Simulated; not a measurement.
# Timings for C2H4Cl2O: B97M-V and B3LYP

C2H4Cl2O has 9 atoms, and is taken here with a charge of +1 and with spin multiplicity 2. A run at the B3LYP-D4/ANO-RCC-VTZP level (214 basis functions) finished in 46 s, on 4 threads of an Arm Neoverse V2. Every run below took under a minute.

Neighbour distances: C–Cl 1.76 to 1.81 Å, C–O 1.35 to 1.42 Å, C–H 1.09 to 1.10 Å. Single points, run with an electronic-structure code. Hardware for each run: 4 threads of an Arm Neoverse V2.

| Method | Basis | Energy (hartree) | Wall time | Notes |
| --- | --- | --- | --- | --- |
| B97M-V | aug-cc-pVDZ (159 functions) | −1073.61332 | 51 s | unrestricted; density fitting |
| B3LYP-D4 | ANO-RCC-VTZP (214 functions) | −1076.91223 | 46 s | restricted open-shell; also forces |

No cost ratio is given, since the runs differ in settings.

The B3LYP-D4/ANO-RCC-VTZP run was launched with `dft run in.yaml --threads 4 --pin off --events-out ev --progress --plain --max-ram 10444MiB`.

Each time is the wall time of a single run on a shared host, where other jobs can slow it. The times of the program are those of a development build of December 2026. Unless noted, its times include a search for a lower state from other starts. Results belong to these settings; their convergence is not shown here.
